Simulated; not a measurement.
What PBE0 and CCSD(T) cost for AlSiH3O

AlSiH3O has 6 atoms, and is taken here as neutral and with spin multiplicity 1. A run at the CCSD(T)/def2-TZVPP level (157 basis functions) finished in 6.3 s, on 2 threads of an Arm Neoverse V1.

Neighbour distances include: Al–Si 2.60 Å, Si–O 1.61 Å, Al–O 1.80 Å, Si–H 1.69 Å. Single points, run with an electronic-structure code. Hardware for each run: 2 threads of an Arm Neoverse V1.

Method   Basis                       Energy (hartree)  Correlation energy (hartree)  HOMO–LUMO gap (eV)  Dipole (D)  Wall time  Notes
PBE0     def2-TZVPD (153 functions)  −608.70993        –                             5.17                1.69        2.8 s      also forces
CCSD(T)  def2-TZVPP (157 functions)  −608.02277        −0.47430                      –                   –           6.3 s      11 frozen orbitals

No ratio is drawn from the two times, since the runs differ in settings.

The CCSD(T)/def2-TZVPP run was launched with:
    dft run input.yaml --threads 2 --pin off --max-ram 4350MiB --events-out events.jsonl --progress --plain --runs-dir runs

Each time is the wall time of a single run on a host shared with other jobs, which makes it rough. The program was a development build of December 2026, and later builds may differ in speed. Unless noted, its times include a search for a lower state from other starts. Results belong to these settings; their convergence is not shown here.
